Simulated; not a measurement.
# The cost of calculations on InBSi2H3F

InBSi2H3F has 8 atoms, and is taken here as neutral and with spin multiplicity 1. A run at the CCSD(T)/def2-SVP level (105 basis functions) finished in 8.7 s, on 2 threads of an Intel Xeon Platinum 8375C (Ice Lake).

Neighbour distances include: In–Si 2.79 to 3.12 Å, Si–Si 2.36 Å, B–Si 1.93 to 1.99 Å, B–F 1.32 Å. Single points, computed with an electronic-structure code. Settings: core potential. Each run used 2 threads of an Intel Xeon Platinum 8375C (Ice Lake).
- PBE0 (def2-TZVPD, 246 functions; also forces): 13 s; energy −895.32967 hartree, HOMO–LUMO gap 3.81 eV, dipole 3.06 D
- MP2 (def2-TZVPP, 238 functions; 16 frozen orbitals): 9.6 s; energy −893.86812 hartree, correlation energy −0.86512 hartree
- CCSD(T) (def2-SVP, 105 functions; 16 frozen orbitals): 8.7 s; energy −893.24864 hartree, correlation energy −0.60603 hartree

No ratio to PBE0/def2-TZVPD is drawn for MP2/def2-TZVPP or CCSD(T)/def2-SVP, since the runs differ in settings.

The CCSD(T)/def2-SVP run was launched with `dft run input.yaml --threads 2 --pin off --max-ram 4350MiB --events-out events.jsonl --progress --plain --runs-dir runs`.

Times are wall-clock times, each measured once on a shared host, where other jobs can slow it. The program was a development build of December 2026, and later builds may differ in speed. Unless noted, its times include a search for a lower state from other starts. Results belong to these settings; their convergence is not shown here.
